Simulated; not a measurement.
How long does CCSD(T) take for CH4ClFO2Si?

CH4ClFO2Si (SMILES OC(Cl)O[SiH2]F) has 10 atoms, and is taken here as neutral and with spin multiplicity 1. A run at the CCSD(T)/def2-TZVPP level (264 basis functions) took 5.3 min, on 4 threads of an Arm Neoverse V1. Every run below took under ten minutes.

Neighbour distances include: C–Cl 1.80 Å, Si–F 1.59 Å, Si–O 1.64 Å, C–O 1.37 to 1.38 Å. Single points, computed with an electronic-structure code. Each run used 4 threads of an Arm Neoverse V1.

Method        Basis                       Energy (hartree)  Correlation energy (hartree)  HOMO–LUMO gap (eV)  Dipole (D)  Wall time  Notes
LDA           def2-TZVPP (264 functions)  −1036.04330       –                             6.54                –           1.6 s
revPBE-D4     def2-TZVPP (264 functions)  −1040.53186       –                             6.65                –           2.6 s
B97M-V        def2-TZVPP (264 functions)  −1040.47815       –                             7.42                –           12 s
r²SCAN-D4     def2-TZVPP (264 functions)  −1040.56614       –                             7.31                1.55        6.5 s      also forces
CAM-B3LYP-D4  def2-TZVPP (264 functions)  −1040.69805       –                             11.58               –           4.8 s
HSE06-D4      def2-TZVPP (264 functions)  −1040.15918       –                             8.41                –           4.4 s
PBE0-D4       def2-TZVPP (264 functions)  −1040.18661       –                             9.20                –           4.1 s
PBE-QIDH      def2-TZVPP (264 functions)  −1039.97837       –                             –                   –           7.5 s      14 frozen orbitals
MP2           def2-QZVPP (488 functions)  −1039.39583       −1.30014                      –                   –           29 s       14 frozen orbitals
RPA@PBE       def2-TZVPP (264 functions)  −1039.86080       −1.88141                      –                   –           6.5 s      14 frozen orbitals
CCSD(T)       def2-TZVPP (264 functions)  −1039.33695       −1.27736                      –                   –           5.3 min    14 frozen orbitals

At the same numerical settings on the same kind of machine, PBE-QIDH/def2-TZVPP took about 4.8 times as long as LDA/def2-TZVPP, RPA@PBE/def2-TZVPP about 4.2 times and CCSD(T)/def2-TZVPP about 210 times. No ratio to LDA/def2-TZVPP is drawn for r²SCAN-D4/def2-TZVPP or MP2/def2-QZVPP, since the runs differ in settings.

The CCSD(T)/def2-TZVPP run was launched with:
    dft run in.yaml --threads 4 --pin off --events-out ev --progress --plain --max-ram 10444MiB

Times are wall-clock times, each measured once on a host shared with other jobs, which makes it rough. The program was a development build of December 2026, and later builds may differ in speed. Unless noted, its times include a search for a lower state from other starts. Results belong to these settings; their convergence is not shown here.
